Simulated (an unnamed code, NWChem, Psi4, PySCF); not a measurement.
# CN: results and run times by method

CN (SMILES [C-]#N) has 2 atoms, and is taken here with a charge of −1 and with spin multiplicity 3, which need not be its ground state.

Neighbour distances: C–N 1.17 Å. Single points, run with the unnamed code. Settings: unrestricted.

| Method | Basis | Energy (hartree) | Correlation energy (hartree) | Wall time | Hardware | Notes |
| --- | --- | --- | --- | --- | --- | --- |
| PBE | aug-cc-pVTZ (92 functions) | −92.59466 | – | 28 s | 1 thread, Arm Neoverse V1 |  |
| revPBE | aug-cc-pVTZ (92 functions) | −92.68551 | – | 59 s | 1 thread, Arm Neoverse V1 |  |
| r²SCAN | aug-cc-pVTZ (92 functions) | −92.64657 | – | 65 s | 1 thread, Arm Neoverse V1 |  |
| HF | aug-cc-pVTZ (92 functions) | −92.17119 | – | 8.7 s | 1 thread, Arm Neoverse V1 |  |
| B3LYP | aug-cc-pVTZ (92 functions) | −92.69842 | – | 39 s | 1 thread, Arm Neoverse V1 |  |
| HSE06 | aug-cc-pVTZ (92 functions) | −92.57715 | – | 38 s | 1 thread, Arm Neoverse V1 |  |
| PBE0 | aug-cc-pVTZ (92 functions) | −92.58132 | – | 44 s | 1 thread, Arm Neoverse V1 |  |
| PBE-QIDH | aug-cc-pVTZ (92 functions) | −92.55356 | – | 9.6 s | 1 thread, Arm Neoverse V1 | 2 frozen orbitals |
| MP2 | aug-cc-pVTZ (92 functions) | −92.45508 | −0.28390 | 11 s | 1 thread, Arm Neoverse V1 | 2 frozen orbitals |
| RPA@PBE | aug-cc-pVTZ (92 functions) | −92.66455 | −0.54396 | 33 s | 1 thread, Arm Neoverse V1 | 2 frozen orbitals |
| CCSD(T) | STO-3G (10 functions) | −90.80252 | −0.10806 | 0.30 s | 1 thread, Arm Neoverse V1 | 2 frozen orbitals |
| CCSD(T) | 6-31G* (30 functions) | −92.31674 | −0.24399 | 0.56 s | 1 thread, Arm Neoverse V2 | 2 frozen orbitals |
| CCSDT | STO-3G (10 functions) | −90.80303 | −0.10858 | 0.87 s | 1 thread, Arm Neoverse V1 | 2 frozen orbitals |
| CCSDT(Q) | STO-3G (10 functions) | −90.80376 | −0.10931 | 1.9 s | 1 thread, Arm Neoverse V1 | 2 frozen orbitals |
| CCSDTQ | STO-3G (10 functions) | −90.80400 | −0.10954 | 25 s | 1 thread, Arm Neoverse V1 | 2 frozen orbitals |
| full CI | STO-3G (10 functions) | −90.80405 | – | 0.32 s | 1 thread, Arm Neoverse V1 | 2 frozen orbitals |

No ratio to PBE/aug-cc-pVTZ is drawn for the higher levels, because of different hardware or settings or searches for a lower state. The highest filled level lies above zero in at least one run, where the extra charge is then held only by the finite basis. ⟨S²⟩ of the unrestricted determinant reaches 2.36, against 2.00 for a pure spin state. CCSDTQ/STO-3G lies 1.48 millihartree below CCSD(T)/STO-3G. The T1 diagnostic reaches 0.059, so coupled cluster is less dependable here than usual.

The geometry is the same as above. Single points, computed with Psi4 1.11. Settings: aug-cc-pVTZ (92 functions); unrestricted.

| Method | Energy (hartree) | Correlation energy (hartree) | Notes |
| --- | --- | --- | --- |
| PBE | −92.59466 | – |  |
| r²SCAN | −92.64656 | – |  |
| HF | −92.15780 | – | also forces |
| HSE06 | −92.59141 | – |  |
| DSD-PBEP86 | −92.52988 | – | 2 frozen orbitals; density fitting for correlation |
| MP2 | −92.45368 | −0.29588 | 2 frozen orbitals |
| MP3 | −92.45679 | −0.29899 | 2 frozen orbitals |

No ratio to PBE is drawn for the higher levels, since the runs differ in hardware and settings. The highest filled level lies above zero in at least one run, where the extra charge is then held only by the finite basis. ⟨S²⟩ of the unrestricted determinant reaches 2.29, against 2.00 for a pure spin state.

The geometry is the same as above. Single points, computed with PySCF 2.14.0. Settings: aug-cc-pVTZ (92 functions); unrestricted. Each one ran with 1 thread of an Arm Neoverse V2.

| Method | Energy (hartree) | Notes |
| --- | --- | --- |
| PBE | −92.59466 |  |
| r²SCAN | −92.64657 |  |
| B3LYP | −92.69842 |  |
| B2PLYP | −92.62305 | 2 frozen orbitals |

The highest filled level lies above zero in at least one run, where the extra charge is then held only by the finite basis.

The geometry is the same as above. Single points, run with NWChem 7.3.0. Settings: aug-cc-pVTZ (92 functions); unrestricted.

| Method | Energy (hartree) | Correlation energy (hartree) | Notes |
| --- | --- | --- | --- |
| PBE | −92.59466 | – |  |
| r²SCAN | −92.64654 | – |  |
| HF | −92.17119 | – |  |
| B3LYP | −92.69841 | – |  |
| B2PLYP | −92.62305 | – | 2 frozen orbitals |
| MP2 | −92.45508 | −0.28390 | 2 frozen orbitals |

The highest filled level lies above zero in at least one run, where the extra charge is then held only by the finite basis. ⟨S²⟩ of the unrestricted determinant reaches 2.36, against 2.00 for a pure spin state.

The MP3/aug-cc-pVTZ run was launched with `psi4 job.in job.out -n 1`.

Times are wall-clock times, each measured once on a shared host, where other jobs can slow it. The unnamed code was a development build of December 2026, and later builds may differ in speed. Unless noted, its times include a search for a lower state from other starts. The results hold for the settings shown, and need not be converged.
